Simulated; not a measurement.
# H2Br2 at 11 levels of theory: results, times and hardware

H2Br2 (SMILES Br.Br) has 4 atoms, and is taken here as neutral and with spin multiplicity 1. A run at the CCSD(T)/def2-TZVPPD level (148 basis functions) needed 37 s, on 2 threads of an Arm Neoverse V1. Every run below took under a minute.

Neighbour distances: Br–H 1.42 to 1.43 Å. No bond of normal length joins HBr and HBr, which come within 2.62 Å. Single points, computed with an electronic-structure code. Each one ran with 2 threads of an Arm Neoverse V1.

| Method | Basis | Energy (hartree) | Correlation energy (hartree) | HOMO–LUMO gap (eV) | Wall time | Notes |
| --- | --- | --- | --- | --- | --- | --- |
| BLYP-D4 | def2-TZVPPD (148 functions) | −5149.57126 | – | – | 2.0 s |  |
| PBE-D4 | def2-TZVPPD (148 functions) | −5148.74362 | – | – | 1.8 s |  |
| B97M-V | def2-TZVPPD (148 functions) | −5148.59473 | – | – | 7.5 s |  |
| r²SCAN-D4 | def2-TZVPPD (148 functions) | −5149.48734 | – | – | 3.7 s |  |
| HF | STO-3G (38 functions) | −5090.45798 | – | – | 0.15 s |  |
| HSE06-D4 | def2-TZVPPD (148 functions) | −5148.93166 | – | – | 2.8 s |  |
| PBE0-D4 | def2-TZVPPD (148 functions) | −5148.92323 | – | 7.73 | 2.7 s |  |
| ωB97M-V | def2-TZVPPD (148 functions) | −5149.22206 | – | – | 8.5 s |  |
| B2PLYP | def2-TZVPPD (148 functions) | −5148.75226 | – | – | 4.0 s | 18 frozen orbitals |
| MP2 | def2-QZVPPD (262 functions) | −5147.32045 | −1.21853 | – | 10 s | 18 frozen orbitals |
| CCSD(T) | def2-TZVPPD (148 functions) | −5146.62467 | −0.62099 | – | 37 s | 18 frozen orbitals |

At the same numerical settings on the same kind of machine, ωB97M-V/def2-TZVPPD took about 4.8 times as long as PBE-D4/def2-TZVPPD, B2PLYP/def2-TZVPPD about 2.3 times and CCSD(T)/def2-TZVPPD about 21 times. No ratio to PBE-D4/def2-TZVPPD is drawn for MP2/def2-QZVPPD, since the runs differ in settings.

The CCSD(T)/def2-TZVPPD run was launched with `dft run in.yaml --threads 2 --pin off --events-out ev --progress --plain --max-ram 5222MiB`.

Each time is the wall time of a single run on a host shared with other jobs, which makes it rough. The times of the program are those of a development build of December 2026. Unless noted, its times include a search for a lower state from other starts. The results hold for the settings shown, and need not be converged.
